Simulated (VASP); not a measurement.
# The cost of calculations on AmSb

The system is a crystal of composition AmSb. A run at the r²SCAN level (2 atoms, 8×8×8 k mesh) took 15 min in VASP, with 1 MPI rank on an Intel Xeon Platinum 8375C (Ice Lake).

Cell: 2 atoms, space group F-43m, edges of 5.026 Å, angles of 60°, 44.88 Å³ per atom. Single points with populations, computed with VASP 6.6.1. Settings: spin-polarised.
- PBE (plane waves to 510 eV with PAW (Am, Sb); 10×10×10 mesh): 5.0 min with 1 MPI rank on an Intel Xeon Platinum 8488C (Sapphire Rapids); no gap, pressure 0.1 GPa, net moment 6.00 μB
- r²SCAN (plane waves to 800 eV with PAW (Am, Sb); 8×8×8 mesh; also fields on a grid): 15 min with 1 MPI rank on an Intel Xeon Platinum 8375C (Ice Lake); no gap, pressure 0.1 GPa, net moment 6.00 μB

No cost ratio is given, since the runs differ in hardware and settings. The time of r²SCAN includes a first step with PBE, which took 7.5 min.

Each step of the r²SCAN run was launched with `mpirun -np 1 vasp_std > vasp.out`.

Times are wall-clock times, each measured once on a shared host, where other jobs can slow it. Some runs may not have reached the lowest state. Results belong to these settings; their convergence is not shown here.
